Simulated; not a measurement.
# What PBEsol and HSE06 cost for In3Ga5P8

The system is a periodic cell of composition In3Ga5P8. A run at the HSE06+SOC level (128 atoms, 1×1×1 k mesh) finished in 24 min, on one NVIDIA GB200 GPU and 8 threads of an Arm Neoverse V2.

Cell: 128 atoms, space group P1, edges of 15.855 Å, angles of 60°, 22.02 Å³ per atom. Single point with forces, populations and analysis of states, run with an electronic-structure code. Settings: plane waves to 420 eV with PAW; a 1×1×1 k mesh; noncollinear spin. HSE06+SOC took 24 min on one NVIDIA GB200 GPU and 8 threads of an Arm Neoverse V2. Result: gap 1.98 eV, largest force 0.119 eV/Å.

Starting cell: 128 atoms, space group P1, edges of 15.855 Å, angles of 60°, 22.02 Å³ per atom. Its atoms' positions may differ from those above. Relaxation of the atoms and part of the cell, computed with an electronic-structure code. Further output: populations. Settings: plane waves to 420 eV with PAW; a 1×1×1 shifted k mesh; no spin polarisation. PBEsol took 8.6 s on one NVIDIA GB200 GPU and 8 threads of an Arm Neoverse V2. Result: relaxed volume 22.02 Å³/atom, gap 1.55 eV.

The HSE06+SOC run was launched with `dft run in.yaml --threads 8 --pin off --max-ram 118750MiB --runs-dir r --events-out ev --progress --plain --backend cuda --devices 0, --max-vram 170GiB`.

Times are wall-clock times, each measured once on a host shared with other jobs, which makes it rough. Other jobs may have used the GPU too. The times of the program are those of a development build of December 2026. With spin, its times can include a search for a lower state. Gaps are read on the k mesh, which can miss the band edges. Results belong to these settings; their convergence is not shown here.
